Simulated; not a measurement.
# How long does CCSD(T) take for MgBHClF?

MgBHClF has 5 atoms, and is taken here as neutral and with spin multiplicity 1. A run at the CCSD(T)/def2-TZVPP level (150 basis functions) needed 30 s, on 2 threads of an Arm Neoverse V2.

Neighbour distances: B–Cl 1.75 Å, B–F 1.31 Å, B–H 1.19 Å. No bond of normal length joins BHClF and Mg, which come within 3.48 Å. Single points, computed with an electronic-structure code. Settings: def2-TZVPP (150 functions). Hardware for each run: 2 threads of an Arm Neoverse V2.
- PBE-D4: 1.4 s; energy −785.27469 hartree
- r²SCAN-D4: 3.1 s; energy −785.59873 hartree
- B3LYP-D4: 2.0 s; energy −785.77137 hartree
- PBE0-D4: 1.9 s; energy −785.33399 hartree, HOMO–LUMO gap 4.04 eV
- ωB97M-V: 7.0 s; energy −785.65420 hartree
- CCSD(T) (8 frozen orbitals): 30 s; energy −784.75610 hartree, correlation energy −0.78529 hartree

With matching settings and hardware, r²SCAN-D4 took about 2.3 times as long as PBE-D4, ωB97M-V about 5.2 times and CCSD(T) about 22 times.

The CCSD(T) run was launched with `dft run in.yaml --threads 2 --pin off --events-out ev --progress --plain --max-ram 4352MiB`.

Each time is the wall time of a single run on a host shared with other jobs, which makes it rough. The program was a development build of December 2026, and later builds may differ in speed. Unless noted, its times include a search for a lower state from other starts. Results belong to these settings; their convergence is not shown here.
